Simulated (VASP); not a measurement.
# How long does HSE06 take for Rb2BeRhF6?

The system is a crystal of composition Rb2BeRhF6. A run at the HSE06 level (10 atoms, 2×2×2 k mesh) finished in 5.5 min in VASP, with 1 MPI rank on an AMD EPYC 7R13 (Zen 3). Every run below took under ten minutes.

Cell: 10 atoms, space group Fm-3m, edges of 5.916 Å, angles of 60°, 14.64 Å³ per atom. Single points with forces and stress, run with VASP 6.6.1. Settings: plane waves to 520 eV with PAW (Be, F, Rb_sv, Rh_pv); no spin polarisation.
- PBE (4×4×4 mesh): 54 s with 1 MPI rank on an Intel Xeon 6975P-C (Granite Rapids); no gap, pressure 13.6 GPa, largest force 4.237 eV/Å
- HSE06 (2×2×2 mesh; PRECFOCK = Fast; also fields on a grid): 5.5 min with 1 MPI rank on an AMD EPYC 7R13 (Zen 3); no gap, pressure 10.9 GPa, largest force 3.702 eV/Å

No cost ratio is given, since the runs differ in hardware and settings. The forces show that the atoms are well away from equilibrium. The time of HSE06 includes a first step with PBE, which took 28 s.

Each step of the HSE06 run was launched with `mpirun -np 1 vasp_std > vasp.out`.

Times are wall-clock times, each measured once on a host shared with other jobs, which makes it rough. The 2×2×2 mesh is coarse, and a denser one would cost more. The results hold for the settings shown, and need not be converged.
